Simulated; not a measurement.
# What PBE and CCSD(T) cost for LiPH3

LiPH3 has 5 atoms, and is taken here with a charge of +1 and with spin multiplicity 1. A run at the CCSD(T)/def2-TZVPPD level (121 basis functions) took 2.2 s, on 2 threads of an Intel Xeon Platinum 8559C (Emerald Rapids). Every run below took under ten seconds.

Neighbour distances: Li–P 2.48 Å, P–H 1.41 Å. Single points, computed with an electronic-structure code. Each run used 2 threads of an Intel Xeon Platinum 8559C (Emerald Rapids).

| Method | Basis | Energy (hartree) | Correlation energy (hartree) | Wall time | Notes |
| --- | --- | --- | --- | --- | --- |
| PBE-D4 | def2-TZVPPD (121 functions) | −350.28319 | – | 0.95 s |  |
| revPBE-D4 | def2-TZVPPD (121 functions) | −350.41362 | – | 0.85 s |  |
| B97M-V | def2-TZVPPD (121 functions) | −350.41138 | – | 3.0 s |  |
| r²SCAN-D4 | def2-TZVPPD (121 functions) | −350.44113 | – | 1.2 s |  |
| B3LYP-D4 | def2-TZVPPD (121 functions) | −350.50744 | – | 0.95 s |  |
| HSE06-D4 | def2-TZVPPD (121 functions) | −350.31410 | – | 0.90 s |  |
| ωB97M-V | def2-TZVPPD (121 functions) | −350.43119 | – | 2.7 s |  |
| B2PLYP | def2-TZVPPD (121 functions) | −350.34099 | – | 1.4 s | 5 frozen orbitals |
| MP2 | def2-QZVPPD (210 functions) | −349.98309 | −0.20979 | 3.3 s | 5 frozen orbitals |
| CCSD(T) | def2-TZVPPD (121 functions) | −349.99972 | −0.23704 | 2.2 s | 5 frozen orbitals |

On like hardware and at like settings, ωB97M-V/def2-TZVPPD took about 0.88 times as long as B97M-V/def2-TZVPPD, B2PLYP/def2-TZVPPD about 0.47 times and CCSD(T)/def2-TZVPPD about 0.72 times. A ratio under one can come from fewer iterations or a quieter host. No ratio to B97M-V/def2-TZVPPD is drawn for B3LYP-D4/def2-TZVPPD, HSE06-D4/def2-TZVPPD or MP2/def2-QZVPPD, because of different settings or a very short run.

The CCSD(T)/def2-TZVPPD run was launched with `dft run in.yaml --threads 2 --pin off --events-out ev --progress --plain --max-ram 5222MiB`.

Each time is the wall time of a single run on a host shared with other jobs, which makes it rough. The times of the program are those of a development build of December 2026. Unless noted, its times include a search for a lower state from other starts. The results hold for the settings shown, and need not be converged.
